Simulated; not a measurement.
# The cost of calculations on C3H7BrSi

C3H7BrSi (SMILES [SiH3]C1(Br)CC1) has 12 atoms, and is taken here as neutral and with spin multiplicity 1. A run at the CCSD(T)/def2-SVP level (127 basis functions) finished in 26 s, on 2 threads of an Intel Xeon Platinum 8259CL (Cascade Lake). Every run below took under a minute.

Neighbour distances include: C–Br 1.96 Å, Si–C 1.89 Å, C–C 1.51 Å, Si–H 1.50 to 1.51 Å. Single points, run with an electronic-structure code. Each run used 2 threads of an Intel Xeon Platinum 8259CL (Cascade Lake).
- PBE0 (def2-SVPD, 181 functions; also forces): 12 s; energy −2981.10144 hartree, HOMO–LUMO gap 7.12 eV, dipole 1.85 D
- MP2 (def2-TZVPP, 281 functions; 17 frozen orbitals): 16 s; energy −2979.95059 hartree, correlation energy −0.91068 hartree
- CCSD(T) (def2-SVP, 127 functions; 17 frozen orbitals): 26 s; energy −2979.32112 hartree, correlation energy −0.82527 hartree

No ratio to PBE0/def2-SVPD is drawn for MP2/def2-TZVPP or CCSD(T)/def2-SVP, since the runs differ in settings.

Another geometry was used too. Neighbour distances include: C–Br 1.96 Å, Si–C 1.89 Å, C–C 1.50 Å, Si–H 1.46 Å. Single point, run with an electronic-structure code. Settings: def2-SVP (127 functions); no search from other starts. r²SCAN-D4 took 3.6 s on 2 threads of an Intel Xeon Platinum 8259CL (Cascade Lake). Result: energy −2981.54439 hartree, HOMO–LUMO gap 5.55 eV.

The CCSD(T)/def2-SVP run was launched with `dft run input.yaml --threads 2 --pin off --max-ram 5220MiB --events-out events.jsonl --progress --plain --runs-dir runs`.

Each time is the wall time of a single run on a shared host, where other jobs can slow it. The program was a development build of December 2026, and later builds may differ in speed. Unless noted, its times include a search for a lower state from other starts. The results hold for the settings shown, and need not be converged.
